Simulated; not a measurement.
# C5H6Cl2 at 2 levels of theory: results, times and hardware

C5H6Cl2 (SMILES Cl.ClC1=CC=CC1) has 13 atoms, and is taken here as neutral and with spin multiplicity 1. A run at the r²SCAN-D4/def2-SVP level (136 basis functions) needed 2.3 s, on 4 threads of an Arm Neoverse V1.

Neighbour distances: C–Cl 1.71 Å, C–C 1.34 to 1.49 Å, Cl–H 1.29 Å, C–H 1.07 to 1.09 Å. No bond of normal length joins C5H5Cl and HCl, which come within 2.10 Å. Single points, computed with an electronic-structure code. Each one ran with 4 threads of an Arm Neoverse V1.
- r²SCAN-D4 (def2-SVP, 136 functions; no search from other starts): 2.3 s; energy −1113.90269 hartree
- HF (STO-3G, 49 functions): 0.20 s; energy −1099.59076 hartree

No cost ratio is given, since the runs differ in settings.

The r²SCAN-D4/def2-SVP run was launched with `dft run input.yaml --threads 4 --pin off --max-ram 7830MiB --events-out events.jsonl --progress --plain --runs-dir runs`.

Each time is the wall time of a single run on a shared host, where other jobs can slow it. The program was a development build of December 2026, and later builds may differ in speed. Unless noted, its times include a search for a lower state from other starts. Results belong to these settings; their convergence is not shown here.
